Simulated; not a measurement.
SiPSO at 2 levels of theory: results, times and hardware

SiPSO (SMILES O=[Si]=P[S-]) has 4 atoms, and is taken here with a charge of −1 and with spin multiplicity 3, which need not be its ground state. A run at the r²SCAN-D4/def2-SVPD level (98 basis functions) needed 17 s, on 1 thread of an Intel Xeon at 2.5 GHz (Skylake/Cascade Lake). Every run below took under a minute.

Neighbour distances: P–S 1.98 Å, Si–P 2.28 Å, Si–O 1.53 Å. Single points, computed with an electronic-structure code. Settings: unrestricted. Each run used 1 thread of an Intel Xeon at 2.5 GHz (Skylake/Cascade Lake).

Method     Basis                     Energy (hartree)  Wall time  Notes
r²SCAN-D4  def2-SVPD (98 functions)  −1103.86293       17 s       no search from other starts
HF         STO-3G (32 functions)     −1089.31325       21 s

No ratio is drawn from the two times, since the runs differ in settings. ⟨S²⟩ of the unrestricted determinant reaches 2.43, against 2.00 for a pure spin state. A busy host probably lengthened the runs of r²SCAN-D4/def2-SVPD and HF/STO-3G.

The r²SCAN-D4/def2-SVPD run was launched with:
    dft run input.yaml --threads 1 --pin off --max-ram 2610MiB --events-out events.jsonl --progress --plain --runs-dir runs

Times are wall-clock times, each measured once on a shared host, where other jobs can slow it. The times of the program are those of a development build of December 2026. Unless noted, its times include a search for a lower state from other starts. The results hold for the settings shown, and need not be converged.
